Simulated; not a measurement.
# C4H6GaNO: results and run times by method

C4H6GaNO has 13 atoms, and is taken here as neutral and with spin multiplicity 1. A run at the r²SCAN-D4/def2-SVP level (146 basis functions) needed 3.6 s, on 2 threads of an Intel Xeon Platinum 8488C (Sapphire Rapids). Every run below took under ten seconds.

Neighbour distances include: Ga–O 1.72 Å, Ga–C 2.08 Å, C–O 1.36 Å, C–N 1.15 Å. Single points, run with an electronic-structure code. Hardware for each run: 2 threads of an Intel Xeon Platinum 8488C (Sapphire Rapids).
- r²SCAN-D4 (def2-SVP, 146 functions; no search from other starts): 3.6 s; energy −2210.19933 hartree, HOMO–LUMO gap 3.78 eV
- HF (STO-3G, 54 functions): 0.60 s; energy −2181.52712 hartree

No ratio is drawn from the two times, since the runs differ in settings.

The r²SCAN-D4/def2-SVP run was launched with `dft run input.yaml --threads 2 --pin off --max-ram 5220MiB --events-out events.jsonl --progress --plain --runs-dir runs`.

Times are wall-clock times, each measured once on a shared host, where other jobs can slow it. The program was a development build of December 2026, and later builds may differ in speed. Unless noted, its times include a search for a lower state from other starts. The results hold for the settings shown, and need not be converged.
